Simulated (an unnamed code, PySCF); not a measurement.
What CCSD(T) cost for PF6

PF6 (SMILES F[P-](F)(F)(F)(F)F) has 7 atoms, and is taken here with a charge of −1 and with spin multiplicity 1. A run at the CCSD(T)/def2-SVPD level (162 basis functions) needed 65 s in the unnamed code, on 4 threads of an Arm Neoverse V1. Every run below took under ten minutes.

Neighbour distances: P–F 1.62 Å. Single points, run with the unnamed code. Hardware for each run: 4 threads of an Arm Neoverse V1.

Method     Basis                        Energy (hartree)  Correlation energy (hartree)  HOMO–LUMO gap (eV)  Wall time  Notes
LDA        def2-TZVPPD (288 functions)  −936.00374        –                             7.44                1.6 s
BLYP-D4    def2-TZVPPD (288 functions)  −940.97748        –                             7.06                3.1 s
B97M-V     def2-TZVPPD (288 functions)  −940.71351        –                             7.99                9.5 s
r²SCAN-D4  def2-TZVPPD (288 functions)  −940.76155        –                             8.27                6.5 s      also forces
HSE06-D4   def2-TZVPPD (288 functions)  −940.29575        –                             9.14                4.6 s
LC-ωPBE    def2-TZVPPD (288 functions)  −940.60539        –                             13.77               3.2 s
PBE0-D4    def2-TZVPPD (288 functions)  −940.32644        –                             9.83                4.1 s
PBE-QIDH   def2-TZVPPD (288 functions)  −940.18552        –                             –                   9.0 s      11 frozen orbitals
MP2        def2-TZVPPD (288 functions)  −939.64584        −1.69850                      –                   6.0 s      11 frozen orbitals
RPA@PBE    def2-TZVPPD (288 functions)  −940.35423        −2.50808                      –                   8.5 s      11 frozen orbitals
CCSD(T)    def2-SVPD (162 functions)    −938.43737        −1.36280                      –                   65 s       11 frozen orbitals

At the same numerical settings on the same kind of machine, PBE-QIDH/def2-TZVPPD took about 5.6 times as long as LDA/def2-TZVPPD, MP2/def2-TZVPPD about 3.8 times and RPA@PBE/def2-TZVPPD about 5.3 times. No ratio to LDA/def2-TZVPPD is drawn for r²SCAN-D4/def2-TZVPPD or CCSD(T)/def2-SVPD, since the runs differ in settings.

Neighbour distances: P–F 1.62 Å. Single points, computed with PySCF 2.14.0. Settings: density fitting. Each run used 2 threads of an Intel Xeon 6975P-C (Granite Rapids).

Method     Basis                        Energy (hartree)  Correlation energy (hartree)  HOMO–LUMO gap (eV)  Notes
PBE-D4     def2-TZVPPD (288 functions)  −940.30102        –                             7.13
r²SCAN-D4  def2-TZVPPD (288 functions)  −940.76160        –                             8.27
PBE0-D4    def2-TZVPPD (288 functions)  −940.32643        –                             9.82
B2PLYP     def2-TZVPPD (288 functions)  −940.59333        –                             –                   11 frozen orbitals
MP2        def2-TZVPPD (288 functions)  −939.64522        −1.69821                      –                   11 frozen orbitals
CCSD(T)    def2-SVPD (162 functions)    −938.43747        −1.36369                      –                   11 frozen orbitals

Neighbour distances at the start: P–F 1.67 Å. Geometry optimisations, run with the unnamed code. Each run used 4 threads of an AMD EPYC (Zen 3).

Method     Basis                        Energy (hartree)  Wall time
LDA        def2-SVPD (162 functions)    −935.16056        24 s
r²SCAN-D4  def2-TZVPPD (288 functions)  −940.76167        1.7 min
B3LYP-D4   def2-TZVPPD (288 functions)  −941.03837        93 s

No ratio to LDA/def2-SVPD is drawn for r²SCAN-D4/def2-TZVPPD or B3LYP-D4/def2-TZVPPD, since the runs differ in settings.

The CCSD(T)/def2-SVPD (unnamed code) run was launched with:
    dft run in.yaml --threads 4 --pin off --events-out ev --progress --plain --max-ram 10444MiB

Times are wall-clock times, each measured once on a host shared with other jobs, which makes it rough. The times of the unnamed code are those of a development build of December 2026. Unless noted, its times include a search for a lower state from other starts. The results hold for the settings shown, and need not be converged.
